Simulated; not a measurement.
# C5H15MoN3: results and run times by method

C5H15MoN3 has 24 atoms, and is taken here as neutral and with spin multiplicity 1. A run at the MP2/def2-TZVP level (378 basis functions) finished in 34 s, on 4 threads of an Arm Neoverse N1, building on an earlier run. Every run below took under a minute.

Neighbour distances include: Mo–N 1.96 Å, Mo–C 1.74 Å, C–C 1.49 to 1.55 Å, N–H 1.02 to 1.03 Å. Single points, computed with an electronic-structure code. Settings: def2-TZVP (378 functions); no search from other starts; core potential; started from an earlier run. Hardware for each run: 4 threads of an Arm Neoverse N1.

| Method | Energy (hartree) | Correlation energy (hartree) | HOMO–LUMO gap (eV) | Dipole (D) | Wall time | Notes |
| --- | --- | --- | --- | --- | --- | --- |
| PBE-D4 | −431.81856 | – | 4.19 | – | 12 s |  |
| revPBE-D4 | −432.25544 | – | 4.20 | – | 12 s |  |
| r²SCAN-D4 | −432.06368 | – | 4.57 | – | 22 s |  |
| LC-ωPBE | −431.98892 | – | 10.62 | – | 16 s |  |
| PBE0-D4 | −431.79148 | – | 6.25 | 0.84 | 34 s | also forces |
| MP2 | −431.09483 | −2.02904 | – | – | 34 s | 8 frozen orbitals |

No ratio to PBE-D4 is drawn for the higher levels, because of different settings or a start from an earlier run.

The MP2 run was launched with `dft run in.yaml --threads 4 --pin off --events-out ev --progress --plain --max-ram 6963MiB`.

Times are wall-clock times, each measured once on a shared host, where other jobs can slow it. The times of the program are those of a development build of December 2026. The results hold for the settings shown, and need not be converged.
